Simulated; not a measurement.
# CHBOS: results and run times by method

CHBOS has 5 atoms, and is taken here with a charge of +1 and with spin multiplicity 2. A run at the CCSD(T)/def2-TZVPP level (149 basis functions) needed 71 s, on 2 threads of an Arm Neoverse V1. Every run below took under five minutes.

Neighbour distances include: C–S 1.58 Å, C–O 1.43 Å, B–O 1.36 Å, B–C 1.48 Å. Single points, computed with an electronic-structure code. Settings: unrestricted. Each run used 2 threads of an Arm Neoverse V1.

| Method | Basis | Energy (hartree) | Correlation energy (hartree) | Wall time | Notes |
| --- | --- | --- | --- | --- | --- |
| PBE-D4 | def2-TZVPP (149 functions) | −536.33974 | – | 2.5 s |  |
| r²SCAN-D4 | def2-TZVPP (149 functions) | −536.56580 | – | 6.0 s |  |
| B3LYP-D4 | def2-TZVPP (149 functions) | −536.68825 | – | 3.6 s |  |
| PBE0-D4 | def2-TZVPP (149 functions) | −536.36406 | – | 3.3 s |  |
| ωB97M-V | def2-TZVPP (149 functions) | −536.59961 | – | 12 s |  |
| B2PLYP | def2-TZVPP (149 functions) | −536.43425 | – | 8.0 s | 8 frozen orbitals |
| MP2 | def2-QZVPP (271 functions) | −535.91034 | −0.64328 | 30 s | 8 frozen orbitals |
| CCSD(T) | def2-TZVPP (149 functions) | −535.90730 | −0.65740 | 71 s | 8 frozen orbitals |

No ratio to PBE-D4/def2-TZVPP is drawn for the higher levels, because of different settings or searches for a lower state.

The CCSD(T)/def2-TZVPP run was launched with `dft run in.yaml --threads 2 --pin off --events-out ev --progress --plain --max-ram 4352MiB`.

Each time is the wall time of a single run on a shared host, where other jobs can slow it. The times of the program are those of a development build of December 2026. Unless noted, its times include a search for a lower state from other starts. The results hold for the settings shown, and need not be converged.
